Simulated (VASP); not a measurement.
# The cost of calculations on Be8SiO7

The system is a supercell of composition Be8SiO7 with a charge of −2 per cell. A run at the PBE0 level (16 atoms, 2×2×2 shifted k mesh) finished in 9.8 min in VASP, with 1 MPI rank on an AMD EPYC (Zen 3).

Cell: 16 atoms, edges of 5.386, 4.664 and 4.373 Å, angles of 90°, 6.87 Å³ per atom. Single points with forces and stress, computed with VASP 6.6.1. Settings: plane waves to 520 eV with PAW (Be, O, Si); a 2×2×2 shifted k mesh; no spin polarisation. Hardware for each run: 1 MPI rank on an AMD EPYC (Zen 3).
- PBEsol-D3(BJ): 41 s; largest force 10.482 eV/Å
- PBE0 (PRECFOCK = Fast): 9.8 min; largest force 10.609 eV/Å

At the same numerical settings on the same kind of machine, PBE0 took about 14 times as long as PBEsol-D3(BJ). The forces show that the atoms are well away from equilibrium. The time of PBE0 includes a first step with PBE, which took 38 s.

Each step of the PBE0 run was launched with `mpirun -np 1 vasp_std > vasp.out`.

Times are wall-clock times, each measured once on a host shared with other jobs, which makes it rough. The 2×2×2 mesh is coarse, and a denser one would cost more. The results hold for the settings shown, and need not be converged.
